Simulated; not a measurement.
# How long does HSE06 take for Y3InN4?

The system is a crystal of composition Y3InN4. A run at the HSE06 level (8 atoms, 4×4×2 k mesh) needed 43 s, on one NVIDIA H100 GPU and 2 threads of an AMD EPYC 7R13 (Zen 3). Every run below took under five minutes.

Cell: 8 atoms, space group Pmm2, edges of 4.878, 3.943 and 6.887 Å, angles of 90°, 16.56 Å³ per atom. Single points with forces, stress and bands on a path, run with an electronic-structure code. Settings: no spin polarisation.
- PBE (plane waves to 420 eV with PAW; 6×6×4 mesh): 21 s on 2 threads of an AMD EPYC 7R13 (Zen 3); gap 0.81 eV, pressure 1.7 GPa, largest force 0.166 eV/Å
- r²SCAN (plane waves to 500 eV with PAW; 6×6×4 mesh; also fields on a grid): 29 s on 2 threads of an AMD EPYC 7R13 (Zen 3); gap 1.14 eV, pressure 0.0 GPa, largest force 0.001 eV/Å
- HSE06 (plane waves to 420 eV with PAW; 4×4×2 mesh): 43 s on one NVIDIA H100 GPU and 2 threads of an AMD EPYC 7R13 (Zen 3); gap 1.70 eV, pressure −1.2 GPa, largest force 0.031 eV/Å
- PBE0 (plane waves to 420 eV with PAW; 4×4×2 mesh; also fields on a grid): 35 s on one NVIDIA H100 GPU and 2 threads of an AMD EPYC 7R13 (Zen 3); gap 2.37 eV, pressure −1.2 GPa, largest force 0.033 eV/Å

No ratio to PBE is drawn for r²SCAN, HSE06 or PBE0, since the runs differ in hardware or settings.

Starting cell: 8 atoms, space group Pmm2, edges of 4.901, 3.961 and 6.914 Å, angles of 90°, 16.78 Å³ per atom. Relaxation of cell and atoms, computed with an electronic-structure code. Settings: plane waves to 500 eV with PAW; a 6×6×4 k mesh; no spin polarisation. r²SCAN took 1.8 min on 2 threads of an AMD EPYC 7R13 (Zen 3). Result: relaxed volume 16.56 Å³/atom, gap 1.14 eV.

The r²SCAN (relaxation) run was launched with `dft run input.yaml --threads 2 --pin off --max-ram 29491MiB --backend cpu --events-out ev --progress --plain --runs-dir out`.

Times are wall-clock times, each measured once on a host shared with other jobs, which makes it rough. Other jobs may have used the GPU too. The program was a development build of December 2026, and later builds may differ in speed. Gaps are read on the k mesh, which can miss the band edges. Results belong to these settings; their convergence is not shown here.
